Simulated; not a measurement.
# How long does CCSD(T) take for CH4GeS?

CH4GeS has 7 atoms, and is taken here as neutral and with spin multiplicity 1. A run at the CCSD(T)/def2-TZVPP level (177 basis functions) finished in 46 s, on 2 threads of an Arm Neoverse V2. Every run below took under a minute.

Neighbour distances include: Ge–S 2.51 Å, Ge–C 2.02 Å, C–S 1.83 Å, Ge–H 1.60 Å. Single points, run with an electronic-structure code. Settings: def2-TZVPP (177 functions). Each one ran with 2 threads of an Arm Neoverse V2.

| Method | Energy (hartree) | Correlation energy (hartree) | HOMO–LUMO gap (eV) | Wall time | Notes |
| --- | --- | --- | --- | --- | --- |
| PBE-D4 | −2515.16678 | – | – | 1.9 s |  |
| r²SCAN-D4 | −2515.63972 | – | – | 4.2 s |  |
| B3LYP-D4 | −2515.77872 | – | – | 2.8 s |  |
| PBE0-D4 | −2515.25524 | – | 5.18 | 2.8 s |  |
| ωB97M-V | −2515.53722 | – | – | 8.5 s |  |
| CCSD(T) | −2513.73747 | −0.65890 | – | 46 s | 15 frozen orbitals |

On like hardware and at like settings, r²SCAN-D4 took about 2.3 times as long as PBE-D4, ωB97M-V about 4.6 times and CCSD(T) about 25 times.

The CCSD(T) run was launched with `dft run in.yaml --threads 2 --pin off --events-out ev --progress --plain --max-ram 4352MiB`.

Each time is the wall time of a single run on a host shared with other jobs, which makes it rough. The times of the program are those of a development build of December 2026. Unless noted, its times include a search for a lower state from other starts. Results belong to these settings; their convergence is not shown here.
